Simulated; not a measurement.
What HF and r²SCAN cost for AlSbH5Te

AlSbH5Te has 8 atoms, and is taken here as neutral and with spin multiplicity 2. A run at the r²SCAN-D4/def2-SVP level (95 basis functions) finished in 4.8 s, on 2 threads of an Arm Neoverse V1. Every run below took under ten seconds.

Neighbour distances include: Sb–Te 2.77 Å, Al–Te 3.02 Å, Al–Sb 2.81 Å, Te–H 1.65 to 1.66 Å. Single points, run with an electronic-structure code. Settings: unrestricted. Each run used 2 threads of an Arm Neoverse V1.

Method     Basis                    Energy (hartree)  Wall time  Notes
r²SCAN-D4  def2-SVP (95 functions)  −753.71889        4.8 s      no search from other starts; core potential
HF         STO-3G (68 functions)    −13040.28928      3.9 s

No cost ratio is given, since the runs differ in settings.

The r²SCAN-D4/def2-SVP run was launched with:
    dft run input.yaml --threads 2 --pin off --max-ram 4350MiB --events-out events.jsonl --progress --plain --runs-dir runs

Each time is the wall time of a single run on a shared host, where other jobs can slow it. The times of the program are those of a development build of December 2026. Unless noted, its times include a search for a lower state from other starts. Results belong to these settings; their convergence is not shown here.
